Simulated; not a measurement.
# CHCl3: results and run times by method

CHCl3 has 5 atoms, and is taken here as neutral and with spin multiplicity 1. A run at the CCSD(T)/def2-TZVPP level (171 basis functions) needed 46 s, on 2 threads of an Arm Neoverse V1. Every run below took under a minute.

Neighbour distances: C–Cl 1.71 Å, Cl–H 1.28 Å. No bond of normal length joins CCl2 and HCl, which come within 3.35 Å. Single points, computed with an electronic-structure code. Settings: def2-TZVPP (171 functions). Each run used 2 threads of an Arm Neoverse V1.
- PBE-D4: 1.8 s; energy −1418.65478 hartree
- r²SCAN-D4: 3.6 s; energy −1419.14325 hartree
- B3LYP-D4: 2.4 s; energy −1419.30914 hartree
- PBE0-D4: 2.8 s; energy −1418.75730 hartree, HOMO–LUMO gap 4.17 eV
- ωB97M-V: 7.0 s; energy −1419.17416 hartree
- CCSD(T) (16 frozen orbitals): 46 s; energy −1417.70842 hartree, correlation energy −0.81715 hartree

With matching settings and hardware, r²SCAN-D4 took about 2.1 times as long as PBE-D4, ωB97M-V about 4.0 times and CCSD(T) about 26 times.

The CCSD(T) run was launched with `dft run in.yaml --threads 2 --pin off --events-out ev --progress --plain --max-ram 4352MiB`.

Times are wall-clock times, each measured once on a shared host, where other jobs can slow it. The times of the program are those of a development build of December 2026. Unless noted, its times include a search for a lower state from other starts. The results hold for the settings shown, and need not be converged.
